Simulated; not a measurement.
# C6H8OS: results and run times by method

C6H8OS (SMILES COc1sccc1C) has 16 atoms, and is taken here as neutral and with spin multiplicity 1. A run at the CCSD(T)/def2-SVP level (156 basis functions) needed 2.1 min, on 2 threads of an Arm Neoverse V1. Every run below took under five minutes.

Neighbour distances: C–S 1.74 to 1.76 Å, C–O 1.35 to 1.42 Å, C–C 1.38 to 1.50 Å, C–H 1.10 to 1.11 Å. Single points, run with an electronic-structure code. Hardware for each run: 2 threads of an Arm Neoverse V1.
- MP2 (def2-TZVPP, 371 functions; 12 frozen orbitals): 35 s; energy −705.74071 hartree, correlation energy −1.39669 hartree
- CCSD(T) (def2-SVP, 156 functions; 12 frozen orbitals): 2.1 min; energy −705.09320 hartree, correlation energy −1.23356 hartree

No ratio is drawn from the two times, since the runs differ in settings.

Another geometry was used too. Neighbour distances: C–S 1.73 to 1.74 Å, C–O 1.35 to 1.41 Å, C–C 1.35 to 1.49 Å, C–H 1.07 to 1.10 Å. Single point, computed with an electronic-structure code. Settings: def2-SVP (156 functions); no search from other starts. r²SCAN-D4 took 6.0 s on 2 threads of an Arm Neoverse V1. Result: energy −706.28901 hartree, HOMO–LUMO gap 4.39 eV.

The CCSD(T)/def2-SVP run was launched with `dft run input.yaml --threads 2 --pin off --max-ram 5220MiB --events-out events.jsonl --progress --plain --runs-dir runs`.

Each time is the wall time of a single run on a shared host, where other jobs can slow it. The program was a development build of December 2026, and later builds may differ in speed. Unless noted, its times include a search for a lower state from other starts. Results belong to these settings; their convergence is not shown here.
